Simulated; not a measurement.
# Ge14H20 at 3 levels of theory: results, times and hardware

Ge14H20 has 34 atoms, and is taken here with a charge of +1 and with spin multiplicity 2. A run at the PBE0-D4/def2-TZVP level (792 basis functions) finished in 19 s, on one NVIDIA H100 GPU and 4 threads of an AMD EPYC 7R13 (Zen 3). Every run below took under a minute.

Neighbour distances: Ge–Ge 2.45 Å, Ge–H 1.56 Å. Single points, computed with an electronic-structure code. Settings: def2-TZVP (792 functions); unrestricted; no search from other starts; density fitting. Each one ran with one NVIDIA H100 GPU and 4 threads of an AMD EPYC 7R13 (Zen 3).

| Method | Energy (hartree) | Wall time | Notes |
| --- | --- | --- | --- |
| PBE-D4 | −29085.74321 | 11 s | started from an earlier run |
| B97M-V | −29084.66205 | 28 s | started from an earlier run |
| PBE0-D4 | −29086.50555 | 19 s |  |

No ratio to PBE-D4 is drawn for B97M-V or PBE0-D4, because of different settings or a start from an earlier run.

The PBE0-D4 run was launched with `dft run in.yaml --threads 4 --pin off --events-out ev --progress --plain --max-ram 66560MiB --backend cuda --devices 0, --max-vram 37GiB`.

Times are wall-clock times, each measured once on a host shared with other jobs, which makes it rough. Other jobs may have used the GPU too. The times of the program are those of a development build of December 2026. The results hold for the settings shown, and need not be converged.
